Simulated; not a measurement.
# CH4AlNSi at 6 levels of theory: results, times and hardware

CH4AlNSi has 8 atoms, and is taken here as neutral and with spin multiplicity 1. A run at the CCSD(T)/def2-TZVPP level (202 basis functions) needed 55 s, on 2 threads of an Arm Neoverse V2. Every run below took under a minute.

Neighbour distances include: Al–Si 2.82 Å, Al–N 1.77 Å, Si–C 1.68 Å, Al–C 1.95 Å. Single points, run with an electronic-structure code. Settings: def2-TZVPP (202 functions). Each run used 2 threads of an Arm Neoverse V2.
- PBE-D4: 2.4 s; energy −626.81630 hartree
- r²SCAN-D4: 5.5 s; energy −627.10741 hartree
- B3LYP-D4: 3.1 s; energy −627.27474 hartree
- PBE0-D4: 3.7 s; energy −626.86896 hartree, HOMO–LUMO gap 4.79 eV
- ωB97M-V: 11 s; energy −627.14619 hartree
- CCSD(T) (12 frozen orbitals): 55 s; energy −626.14166 hartree, correlation energy −0.61524 hartree

On like hardware and at like settings, r²SCAN-D4 took about 2.3 times as long as PBE-D4, ωB97M-V about 4.4 times and CCSD(T) about 23 times.

The CCSD(T) run was launched with `dft run in.yaml --threads 2 --pin off --events-out ev --progress --plain --max-ram 4352MiB`.

Each time is the wall time of a single run on a shared host, where other jobs can slow it. The times of the program are those of a development build of December 2026. Unless noted, its times include a search for a lower state from other starts. The results hold for the settings shown, and need not be converged.
